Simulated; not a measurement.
# Timings for Ti2Si2O3: PBE and r²SCAN

The system is a crystal of composition Ti2Si2O3. A run at the r²SCAN level (7 atoms, 12×12×12 k mesh) finished in 2.2 min, on 1 thread of an Intel Xeon Platinum 8259CL (Cascade Lake).

Starting cell: 7 atoms, space group R-3m, edges of 10.642 Å, angles of 16.2°, 11.69 Å³ per atom. Relaxation of cell and atoms, computed with an electronic-structure code. Further output: populations. Settings: plane waves to 420 eV with PAW; a 6×6×6 k mesh; spin-polarised. PBE took 3.9 min on 1 thread of an Intel Xeon Platinum 8259CL (Cascade Lake). Result: relaxed volume 15.13 Å³/atom, no gap.

Another cell: 7 atoms, space group R-3m, edges of 14.505 Å, angles of 11.8°, 15.94 Å³ per atom. Single point with forces and stress, run with an electronic-structure code. Settings: plane waves to 500 eV with PAW; a 12×12×12 k mesh; no spin polarisation. r²SCAN took 2.2 min on 1 thread of an Intel Xeon Platinum 8259CL (Cascade Lake). Result: no gap, pressure −2.4 GPa, largest force 0.352 eV/Å.

The r²SCAN run was launched with `dft run input.yaml --threads 1 --pin off --max-ram 2560MiB --backend cpu --events-out ev --progress --plain --runs-dir out`.

Times are wall-clock times, each measured once on a shared host, where other jobs can slow it. The program was a development build of December 2026, and later builds may differ in speed. Some runs may not have reached the lowest state. The results hold for the settings shown, and need not be converged.
